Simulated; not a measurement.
# What PBE and r²SCAN cost for BiCl3

The system is a crystal of composition BiCl3. A run at the r²SCAN level (8 atoms, 6×6×6 k mesh) finished in 21 s, on 1 thread of an Intel Xeon 6975P-C (Granite Rapids). Every run below took under five minutes.

Cell: 8 atoms, space group R-3c, edges of 7.386 Å, angles of 55.2°, 31.65 Å³ per atom. Single points with forces and stress, computed with an electronic-structure code. Settings: a 6×6×6 k mesh; no spin polarisation. Each run used 1 thread of an Intel Xeon 6975P-C (Granite Rapids).

| Method | Basis | Gap (eV) | Pressure (GPa) | Largest force (eV/Å) | Wall time | Notes |
| --- | --- | --- | --- | --- | --- | --- |
| PBE | PAW, 420 eV | 2.29 | 0.0 | 0.002 | 87 s | also bands on a path, DOS, Bader charges, populations and fields on a grid |
| r²SCAN | PAW, 500 eV | 2.61 | −1.2 | 0.057 | 21 s |  |

No ratio is drawn from the two times, since the runs differ in settings.

The r²SCAN run was launched with `dft run input.yaml --threads 1 --pin off --max-ram 2560MiB --backend cpu --events-out ev --progress --plain --runs-dir out`.

Times are wall-clock times, each measured once on a host shared with other jobs, which makes it rough. The program was a development build of December 2026, and later builds may differ in speed. Gaps are read on the k mesh, which can miss the band edges. The results hold for the settings shown, and need not be converged.
